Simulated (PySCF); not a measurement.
# C2HNSZn: results and run times by method

C2HNSZn has 6 atoms, and is taken here with a charge of +2 and with spin multiplicity 1. A run at the HSE06/ma-def2-SVP level (116 basis functions) needed 11 s in PySCF, on 1 thread of an Arm Neoverse V1.

Neighbour distances include: Zn–N 1.89 Å, C–S 1.61 Å, C–N 1.16 Å, C–C 1.44 Å. Single points, computed with PySCF 2.14.0 (with in-house routines). Settings: density fitting. Each one ran with 1 thread of an Arm Neoverse V1.

| Method | Basis | Energy (hartree) | HOMO–LUMO gap (eV) | Wall time |
| --- | --- | --- | --- | --- |
| HSE06 | ma-def2-SVP (116 functions) | −2307.34410 | 0.34 | 11 s |
| ωB97X-D3(BJ) | def2-TZVP (184 functions) | −2308.38762 | 4.28 | 8.8 s |

No cost ratio is given, since the runs differ in settings.

Each time is the wall time of a single run on a host shared with other jobs, which makes it rough. Results belong to these settings; their convergence is not shown here.
